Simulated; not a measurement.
# What PBE and r²SCAN cost for Lu2Mo2C3

The system is a crystal of composition Lu2Mo2C3. A relaxation of cell and atoms at the r²SCAN level (7 atoms, 10×10×6 k mesh) took 48 s, on 8 threads of an Intel Xeon 6975P-C (Granite Rapids). Every run below took under five minutes.

Starting cell: 7 atoms, space group C2/m, edges of 5.862, 5.862 and 5.597 Å, angles of 108.4°, 108.4° and 33.1°, 14.17 Å³ per atom. Relaxations of cell and atoms, run with an electronic-structure code. Settings: a 10×10×6 k mesh; no spin polarisation.
- PBE (plane waves to 420 eV with PAW): 50 s on 8 threads of an Arm Neoverse V2; relaxed volume 14.12 Å³/atom, no gap
- PBEsol (plane waves to 420 eV with PAW): 79 s on 8 threads of an Arm Neoverse V2; relaxed volume 13.66 Å³/atom, no gap
- r²SCAN (plane waves to 500 eV with PAW): 48 s on 8 threads of an Intel Xeon 6975P-C (Granite Rapids); relaxed volume 14.02 Å³/atom, no gap

No ratio to PBE is drawn for r²SCAN, since the runs differ in hardware and settings.

The r²SCAN run was launched with `dft run input.yaml --threads 8 --pin off --max-ram 14336MiB --backend cpu --events-out ev --progress --plain --runs-dir out`.

Each time is the wall time of a single run on a shared host, where other jobs can slow it. The program was a development build of December 2026, and later builds may differ in speed. The results hold for the settings shown, and need not be converged.
